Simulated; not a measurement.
# How long does r²SCAN take for HfWSi3?

The system is a crystal of composition HfWSi3. A run at the r²SCAN level (5 atoms, 12×12×12 k mesh) needed 83 s, on 1 thread of an Intel Xeon Platinum 8259CL (Cascade Lake).

Cell: 5 atoms, space group I-4m2, edges of 6.300 Å, angles of 146°, 146° and 48.8°, 15.55 Å³ per atom. Single points with forces and stress, computed with an electronic-structure code. Settings: a 12×12×12 k mesh; no spin polarisation. Each run used 1 thread of an Intel Xeon Platinum 8259CL (Cascade Lake).
- PBE (plane waves to 420 eV with PAW; also bands on a path, DOS, Bader charges, populations and fields on a grid): 3.5 min; no gap, pressure 0.0 GPa, largest force 0.005 eV/Å
- r²SCAN (plane waves to 500 eV with PAW): 83 s; no gap, pressure −3.5 GPa, largest force 0.098 eV/Å

No ratio is drawn from the two times, since the runs differ in settings.

The r²SCAN run was launched with `dft run input.yaml --threads 1 --pin off --max-ram 2560MiB --backend cpu --events-out ev --progress --plain --runs-dir out`.

Times are wall-clock times, each measured once on a shared host, where other jobs can slow it. The times of the program are those of a development build of December 2026. The results hold for the settings shown, and need not be converged.
